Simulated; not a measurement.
How long does CCSD(T) take for C2H4ClGe?

C2H4ClGe (SMILES C=[CH][GeH][Cl]) has 8 atoms, and is taken here as neutral and with spin multiplicity 2. A run at the CCSD(T)/def2-TZVPP level (208 basis functions) took 6.4 min, on 4 threads of an Arm Neoverse V1. Every run below took under ten minutes.

Neighbour distances include: Ge–Cl 2.16 Å, Ge–C 1.93 Å, C–C 1.33 Å, Ge–H 1.55 Å. Single points, computed with an electronic-structure code. Settings: unrestricted. Each one ran with 4 threads of an Arm Neoverse V1.

Method      Basis                       Energy (hartree)  Correlation energy (hartree)  Dipole (D)  Wall time  Notes
LDA         def2-TZVPP (208 functions)  −2610.45218       –                             –           1.6 s
BLYP-D4     def2-TZVPP (208 functions)  −2615.87571       –                             –           3.0 s
B97M-V      def2-TZVPP (208 functions)  −2615.33979       –                             –           16 s
r²SCAN-D4   def2-TZVPP (208 functions)  −2615.75991       –                             2.15        8.0 s      also forces
HSE06-D4    def2-TZVPP (208 functions)  −2615.32729       –                             –           6.0 s
PBE0-D4     def2-TZVPP (208 functions)  −2615.33931       –                             –           5.5 s
r²SCANh-D4  def2-TZVPP (208 functions)  −2615.74721       –                             –           9.0 s
B2PLYP      def2-TZVPP (208 functions)  −2615.27252       –                             –           7.5 s      16 frozen orbitals
MP2         def2-QZVPP (393 functions)  −2614.06562       −1.03846                      –           55 s       16 frozen orbitals
RPA@PBE     def2-TZVPP (208 functions)  −2614.12490       −1.21985                      –           7.5 s      16 frozen orbitals
CCSD(T)     def2-TZVPP (208 functions)  −2613.78177       −0.81261                      –           6.4 min    16 frozen orbitals

No ratio to LDA/def2-TZVPP is drawn for the higher levels, because of different settings or searches for a lower state.

The CCSD(T)/def2-TZVPP run was launched with:
    dft run in.yaml --threads 4 --pin off --events-out ev --progress --plain --max-ram 10444MiB

Times are wall-clock times, each measured once on a host shared with other jobs, which makes it rough. The times of the program are those of a development build of December 2026. Unless noted, its times include a search for a lower state from other starts. Results belong to these settings; their convergence is not shown here.
